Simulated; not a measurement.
# What PBE and CCSD(T) cost for C2H3ClF2Si

C2H3ClF2Si (SMILES C=C[Si](F)(F)Cl) has 9 atoms, and is taken here as neutral and with spin multiplicity 1. A run at the CCSD(T)/cc-pVDZ level (107 basis functions) finished in 80 s, on 1 thread of an Arm Neoverse V1. Every run below took under five minutes.

Neighbour distances include: Si–Cl 2.03 Å, Si–F 1.58 Å, Si–C 1.83 Å, C–C 1.33 Å. Single points, computed with an electronic-structure code. Hardware for each run: 1 thread of an Arm Neoverse V1.
- BLYP (cc-pVDZ, 107 functions): 12 s; energy −1027.48345 hartree, HOMO–LUMO gap 5.46 eV
- PBE (cc-pVDZ, 107 functions): 13 s; energy −1026.91769 hartree, HOMO–LUMO gap 5.48 eV
- HF (cc-pVDZ, 107 functions): 6.3 s; energy −1024.96886 hartree, HOMO–LUMO gap 14.17 eV
- B3LYP (6-31G*, 104 functions): 14 s; energy −1027.55351 hartree, HOMO–LUMO gap 7.29 eV
- MP2 (cc-pVDZ, 107 functions; 14 frozen orbitals): 7.8 s; energy −1025.82467 hartree, correlation energy −0.85581 hartree
- CCSD(T) (cc-pVDZ, 107 functions; 14 frozen orbitals): 80 s; energy −1025.88625 hartree, correlation energy −0.91738 hartree

At the same numerical settings on the same kind of machine, MP2/cc-pVDZ took about 0.59 times as long as PBE/cc-pVDZ. A ratio under one can come from fewer iterations or a quieter host. No ratio to PBE/cc-pVDZ is drawn for B3LYP/6-31G* or CCSD(T)/cc-pVDZ, since the runs differ in settings. MP2/cc-pVDZ gives 93 % of the correlation energy of CCSD(T)/cc-pVDZ.

The CCSD(T)/cc-pVDZ run was launched with `dft run input.yaml --threads 1 --pin off --max-ram 2610MiB --events-out events.jsonl --progress --plain --runs-dir runs`.

Times are wall-clock times, each measured once on a host shared with other jobs, which makes it rough. The times of the program are those of a development build of December 2026. Unless noted, its times include a search for a lower state from other starts. Results belong to these settings; their convergence is not shown here.
